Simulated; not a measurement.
# The cost of calculations on AlPO2

AlPO2 has 4 atoms, and is taken here as neutral and with spin multiplicity 1. A run at the r²SCAN-D4/def2-SVP level (64 basis functions) needed 0.81 s, on 2 threads of an Intel Xeon 6975P-C (Granite Rapids). Every run below took under ten seconds.

Neighbour distances: Al–P 2.33 Å, P–O 1.55 Å, Al–O 1.57 to 1.93 Å. Single points, run with an electronic-structure code. Each one ran with 2 threads of an Intel Xeon 6975P-C (Granite Rapids).
- r²SCAN-D4 (def2-SVP, 64 functions; no search from other starts): 0.81 s; energy −733.76115 hartree, HOMO–LUMO gap 0.16 eV
- HF (STO-3G, 28 functions): 0.12 s; energy −723.45148 hartree

No cost ratio is given, since the runs differ in settings.

The r²SCAN-D4/def2-SVP run was launched with `dft run input.yaml --threads 2 --pin off --max-ram 4350MiB --events-out events.jsonl --progress --plain --runs-dir runs`.

Times are wall-clock times, each measured once on a host shared with other jobs, which makes it rough. The program was a development build of December 2026, and later builds may differ in speed. Unless noted, its times include a search for a lower state from other starts. Results belong to these settings; their convergence is not shown here.
